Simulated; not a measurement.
Timings for B2SiHCl: HF and r²SCAN

B2SiHCl has 5 atoms, and is taken here with a charge of +1 and with spin multiplicity 2. A run at the r²SCAN-D4/def2-SVP level (69 basis functions) finished in 1.8 s, on 1 thread of an Intel Xeon 6975P-C (Granite Rapids). Every run below took under ten seconds.

Neighbour distances: B–Cl 1.78 to 1.86 Å, B–Si 1.94 Å, B–B 1.55 Å, B–H 1.16 Å. Single points, run with an electronic-structure code. Settings: unrestricted. Hardware for each run: 1 thread of an Intel Xeon 6975P-C (Granite Rapids).

Method     Basis                    Energy (hartree)  Wall time  Notes
r²SCAN-D4  def2-SVP (69 functions)  −799.21597        1.8 s      no search from other starts
HF         STO-3G (29 functions)    −789.19794        0.44 s

No ratio is drawn from the two times, since the runs differ in settings.

The r²SCAN-D4/def2-SVP run was launched with:
    dft run input.yaml --threads 1 --pin off --max-ram 2610MiB --events-out events.jsonl --progress --plain --runs-dir runs

Each time is the wall time of a single run on a shared host, where other jobs can slow it. The program was a development build of December 2026, and later builds may differ in speed. Unless noted, its times include a search for a lower state from other starts. Results belong to these settings; their convergence is not shown here.
